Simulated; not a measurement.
# The cost of calculations on Si3H3OF

Si3H3OF has 8 atoms, and is taken here as neutral and with spin multiplicity 1. A run at the CCSD(T)/def2-SVP level (97 basis functions) needed 5.7 s, on 1 thread of an Intel Xeon 6975P-C (Granite Rapids).

Neighbour distances: Si–Si 2.26 to 2.52 Å, Si–F 1.61 Å, Si–O 1.65 to 1.76 Å, Si–H 1.49 to 1.51 Å. Single points, run with an electronic-structure code. Each one ran with 1 thread of an Intel Xeon 6975P-C (Granite Rapids).
- PBE0 (def2-TZVPD, 236 functions; also forces): 9.9 s; energy −1045.00102 hartree, HOMO–LUMO gap 4.39 eV, dipole 0.91 D
- MP2 (def2-TZVPP, 230 functions; 17 frozen orbitals): 6.6 s; energy −1043.85441 hartree, correlation energy −0.83179 hartree
- CCSD(T) (def2-SVP, 97 functions; 17 frozen orbitals): 5.7 s; energy −1043.18176 hartree, correlation energy −0.70719 hartree

No ratio to PBE0/def2-TZVPD is drawn for MP2/def2-TZVPP or CCSD(T)/def2-SVP, since the runs differ in settings.

The CCSD(T)/def2-SVP run was launched with `dft run input.yaml --threads 1 --pin off --max-ram 2610MiB --events-out events.jsonl --progress --plain --runs-dir runs`.

Times are wall-clock times, each measured once on a host shared with other jobs, which makes it rough. The times of the program are those of a development build of December 2026. Unless noted, its times include a search for a lower state from other starts. The results hold for the settings shown, and need not be converged.
